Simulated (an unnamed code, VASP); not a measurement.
# What PBE and HSE06 cost for MoSe2

The system is a slab of composition MoSe2. A run at the HSE06 level (3 atoms, 6×6×1 k mesh) needed 83 s in the unnamed code, on 4 threads of an Arm Neoverse V1.

Cell: 3 atoms, edges of 3.319, 3.319 and 30.978 Å, angles of 90°, 90° and 120°. Single points with forces, stress and bands on a path, computed with the unnamed code. Settings: no spin polarisation.

| Method | Basis | k mesh | Gap (eV) | Largest force (eV/Å) | Wall time | Hardware | Notes |
| --- | --- | --- | --- | --- | --- | --- | --- |
| PBE | PAW, 420 eV | 12×12×1 | 1.43 | 0.260 | 11 s | 2 threads, AMD EPYC 7R13 (Zen 3) | also fields on a grid |
| r²SCAN | PAW, 500 eV | 12×12×1 | 1.52 | 0.000 | 18 s | 2 threads, AMD EPYC 7R13 (Zen 3) |  |
| HF | PAW, 420 eV | 6×6×1 | 5.20 | 0.493 | 50 s | 1 × NVIDIA H100 + 2 threads, AMD EPYC 7R13 (Zen 3) |  |
| HSE06 | PAW, 420 eV | 6×6×1 | 1.86 | 0.280 | 83 s | 4 threads, Arm Neoverse V1 |  |
| PBE0 | PAW, 420 eV | 6×6×1 | 2.52 | 0.272 | 44 s | 1 × NVIDIA H100 + 2 threads, AMD EPYC 7R13 (Zen 3) |  |

No ratio to PBE is drawn for r²SCAN, HSE06 or PBE0, since the runs differ in hardware or settings.

The cell is the same as above. Single points with forces and stress, run with VASP 6.6.1. Settings: no spin polarisation.

| Method | Basis | k mesh | Gap (eV) | Largest force (eV/Å) |
| --- | --- | --- | --- | --- |
| PBE | PAW (Mo_sv, Se), 400 eV | 12×12×1 | 1.43 | 0.298 |
| r²SCAN | PAW (Mo_sv, Se), 440 eV | 6×6×1 | 1.52 | 0.041 |
| PBE0 | PAW (Mo_sv, Se), 400 eV | 6×6×1 | 2.55 | 0.268 |

The starting cell is the same as above. Relaxation of the atoms and part of the cell, run with the unnamed code. Settings: plane waves to 420 eV with PAW; a 6×6×1 k mesh; no spin polarisation. HSE06 took 2.0 min on one NVIDIA H100 GPU and 2 threads of an AMD EPYC 7R13 (Zen 3). Result: gap 1.98 eV.

Another structure of this composition, at the start: 3 atoms, edges of 3.320, 3.320 and 30.978 Å, angles of 90°, 90° and 120°. Relaxations of the atoms and part of the cell, computed with the unnamed code. Settings: a 12×12×1 k mesh; no spin polarisation. Hardware for each run: one NVIDIA H100 GPU and 2 threads of an AMD EPYC 7R13 (Zen 3).

| Method | Basis | Gap (eV) | Wall time |
| --- | --- | --- | --- |
| PBEsol | PAW, 420 eV | 1.58 | 16 s |
| r²SCAN | PAW, 500 eV | 1.52 | 14 s |

No ratio is drawn from the two times, since the runs differ in settings.

The HSE06 (single point) run was launched with `dft run input.yaml --threads 4 --pin off --max-ram 5529MiB --backend cpu --events-out ev --progress --plain --runs-dir out`.

Each time is the wall time of a single run on a host shared with other jobs, which makes it rough. Other jobs may have used the GPU too. The times of the unnamed code are those of a development build of December 2026. Gaps lie between the cell's highest filled and lowest empty level on the k mesh. The results hold for the settings shown, and need not be converged.
